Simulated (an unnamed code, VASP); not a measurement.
# What r²SCAN cost for RhAuS2

The system is a crystal of composition RhAuS2. A relaxation of cell and atoms at the r²SCAN+rVV10 level (8 atoms, 6×6×6 k mesh) needed 2.0 min in the unnamed code, on 4 threads of an Arm Neoverse V1.

Starting cell: 8 atoms, space group I-42d, edges of 6.275 Å, angles of 126.2°, 126.2° and 79.5°, 19.43 Å³ per atom. Relaxation of cell and atoms, computed with the unnamed code. Further output: fields on a grid. Settings: plane waves to 500 eV with PAW; a 6×6×6 k mesh; no spin polarisation. r²SCAN+rVV10 took 2.0 min on 4 threads of an Arm Neoverse V1. Result: relaxed volume 19.36 Å³/atom, no gap.

The cell is the same as at the start above. Single point with forces and stress, computed with VASP 6.6.1. Settings: plane waves to 500 eV with PAW (Au, Rh_pv, S); a 6×6×6 k mesh; no spin polarisation; PBEsol. Result: no gap, pressure 0.0 GPa.

The r²SCAN+rVV10 run was launched with `dft run input.yaml --threads 4 --pin off --max-ram 4608MiB --backend cpu --events-out ev --progress --plain --runs-dir out`.

Times are wall-clock times, each measured once on a host shared with other jobs, which makes it rough. The unnamed code was a development build of December 2026, and later builds may differ in speed. The results hold for the settings shown, and need not be converged.
